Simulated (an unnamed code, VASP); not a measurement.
# How long does r²SCAN take for Li2SiS3?

The system is a crystal of composition Li2SiS3. A relaxation of cell and atoms at the r²SCAN+rVV10 level (12 atoms, 6×6×6 k mesh) needed 94 s in the unnamed code, on 4 threads of an Arm Neoverse V2.

Starting cell: 12 atoms, space group Cmc2_1, edges of 6.698, 6.698 and 5.915 Å, angles of 90°, 90° and 60.5°, 19.24 Å³ per atom. Relaxation of cell and atoms, run with the unnamed code. Further output: fields on a grid. Settings: plane waves to 500 eV with PAW; a 6×6×6 k mesh; no spin polarisation. r²SCAN+rVV10 took 94 s on 4 threads of an Arm Neoverse V2. Result: relaxed volume 19.29 Å³/atom, gap 3.44 eV.

The cell is the same as at the start above. Single point with forces and stress, run with VASP 6.6.1. Settings: plane waves to 750 eV with PAW (Li_sv, S, Si); a 6×6×6 k mesh; no spin polarisation. PBEsol result: gap 2.95 eV, pressure 0.0 GPa, largest force 0.014 eV/Å.

The r²SCAN+rVV10 run was launched with `dft run input.yaml --threads 4 --pin off --max-ram 4608MiB --backend cpu --events-out ev --progress --plain --runs-dir out`.

Each time is the wall time of a single run on a shared host, where other jobs can slow it. The unnamed code was a development build of December 2026, and later builds may differ in speed. Gaps are read on the k mesh, which can miss the band edges. The results hold for the settings shown, and need not be converged.
